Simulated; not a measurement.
# What PBE and CCSD(T) cost for CH3AlB

CH3AlB has 6 atoms, and is taken here as neutral and with spin multiplicity 2. A run at the CCSD(T)/def2-TZVPP level (146 basis functions) finished in 44 s, on 2 threads of an Arm Neoverse V2. Every run below took under a minute.

Neighbour distances: Al–B 2.15 Å, B–C 1.53 Å, C–H 1.10 Å. Single points, run with an electronic-structure code. Settings: def2-TZVPP (146 functions); unrestricted. Each run used 2 threads of an Arm Neoverse V2.
- PBE-D4: 12 s; energy −306.86666 hartree
- r²SCAN-D4: 47 s; energy −307.02681 hartree
- B3LYP-D4: 9.5 s; energy −307.13704 hartree
- PBE0-D4: 13 s; energy −306.90074 hartree
- ωB97M-V: 27 s; energy −307.04462 hartree
- CCSD(T) (7 frozen orbitals): 44 s; energy −306.49912 hartree, correlation energy −0.35171 hartree

No ratio to PBE-D4 is drawn for the higher levels, because of different settings or searches for a lower state. ⟨S²⟩ of the unrestricted determinant reaches 1.20, against 0.75 for a pure spin state. The T1 diagnostic reaches 0.076, so coupled cluster is less dependable here than usual.

The CCSD(T) run was launched with `dft run in.yaml --threads 2 --pin off --events-out ev --progress --plain --max-ram 4352MiB`.

Each time is the wall time of a single run on a host shared with other jobs, which makes it rough. The times of the program are those of a development build of December 2026. Unless noted, its times include a search for a lower state from other starts. Results belong to these settings; their convergence is not shown here.
